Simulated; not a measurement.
# C13H24S3Ti at 2 levels of theory: results, times and hardware

C13H24S3Ti has 41 atoms, and is taken here with a charge of +1 and with spin multiplicity 2. A run at the PBE0-D4/def2-TZVP level (703 basis functions) took 14 s, on one NVIDIA H100 GPU and 2 threads of an AMD EPYC 7R13 (Zen 3), building on an earlier run.

Neighbour distances include: Ti–S 2.26 to 2.32 Å, Ti–C 2.35 to 2.41 Å, C–S 1.82 to 1.83 Å, C–C 1.42 to 1.50 Å. Single points, run with an electronic-structure code. Settings: def2-TZVP (703 functions); unrestricted; no search from other starts; density fitting; started from an earlier run. Each run used one NVIDIA H100 GPU and 2 threads of an AMD EPYC 7R13 (Zen 3).

| Method | Energy (hartree) | Wall time |
| --- | --- | --- |
| PBE-D4 | −2552.64419 | 13 s |
| PBE0-D4 | −2552.80653 | 14 s |

No cost ratio is given, because of a start from an earlier run.

The PBE0-D4 run was launched with `dft run in.yaml --threads 2 --pin off --events-out ev --progress --plain --max-ram 32768MiB --backend cuda --devices 0, --max-vram 18GiB`.

Each time is the wall time of a single run on a host shared with other jobs, which makes it rough. Other jobs may have used the GPU too. The program was a development build of December 2026, and later builds may differ in speed. Results belong to these settings; their convergence is not shown here.
